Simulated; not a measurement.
# The cost of calculations on CH4BGaSi

CH4BGaSi has 8 atoms, and is taken here as neutral and with spin multiplicity 1. A run at the r²SCAN-D4/def2-SVP level (98 basis functions) needed 0.62 s, on 2 threads of an AMD EPYC 9R45 (Zen 5). Every run below took under ten seconds.

Neighbour distances include: Ga–Si 2.64 Å, Ga–C 2.37 Å, B–Si 1.97 Å, B–C 1.49 Å. Single points, run with an electronic-structure code. Each one ran with 2 threads of an AMD EPYC 9R45 (Zen 5).

| Method | Basis | Energy (hartree) | Wall time | Notes |
| --- | --- | --- | --- | --- |
| r²SCAN-D4 | def2-SVP (98 functions) | −2279.13232 | 0.62 s | no search from other starts |
| HF | STO-3G (41 functions) | −2250.38026 | 0.30 s |  |

No cost ratio is given, since the runs differ in settings.

The r²SCAN-D4/def2-SVP run was launched with `dft run input.yaml --threads 2 --pin off --max-ram 4350MiB --events-out events.jsonl --progress --plain --runs-dir runs`.

Each time is the wall time of a single run on a shared host, where other jobs can slow it. The times of the program are those of a development build of December 2026. Unless noted, its times include a search for a lower state from other starts. The results hold for the settings shown, and need not be converged.
